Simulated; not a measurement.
# C24H: results and run times by method

The system is a supercell of composition C24H. A run at the HSE06 level (25 atoms, 1×1×1 shifted k mesh) finished in 20 s, on one NVIDIA H100 GPU and 4 threads of an AMD EPYC 7R13 (Zen 3). Every run below took under a minute.

Cell: 25 atoms, edges of 5.026, 5.026 and 7.539 Å, angles of 60°, 5.39 Å³ per atom. Single point with forces, populations and analysis of states, run with an electronic-structure code. Settings: plane waves to 420 eV with PAW; a 1×1×1 shifted k mesh; spin-polarised; symmetry off. HSE06 took 20 s on one NVIDIA H100 GPU and 4 threads of an AMD EPYC 7R13 (Zen 3). Result: largest force 0.169 eV/Å.

At one k point in this cell, the results of HSE06 may be off.

Starting cell: 25 atoms, edges of 5.026, 5.026 and 7.539 Å, angles of 60°, 5.39 Å³ per atom. Its atoms' positions may differ from those above. Relaxation of the atoms, computed with an electronic-structure code. Further output: populations. Settings: plane waves to 420 eV with PAW; a 1×1×1 shifted k mesh; spin-polarised; symmetry off. PBEsol took 15 s on one NVIDIA H100 GPU and 4 threads of an AMD EPYC 7R13 (Zen 3). Result: gap 1.20 eV, net moment 1.00 μB.

The HSE06 run was launched with `dft run in.yaml --threads 4 --pin off --max-ram 61750MiB --runs-dir r --events-out ev --progress --plain --backend cuda --devices 0, --max-vram 37GiB`.

Each time is the wall time of a single run on a shared host, where other jobs can slow it. Other jobs may have used the GPU too. The times of the program are those of a development build of December 2026. With spin, its times can include a search for a lower state. Gaps lie between the cell's highest filled and lowest empty level on the k mesh. The 1×1×1 mesh is coarse, and a denser one would cost more. The results hold for the settings shown, and need not be converged.
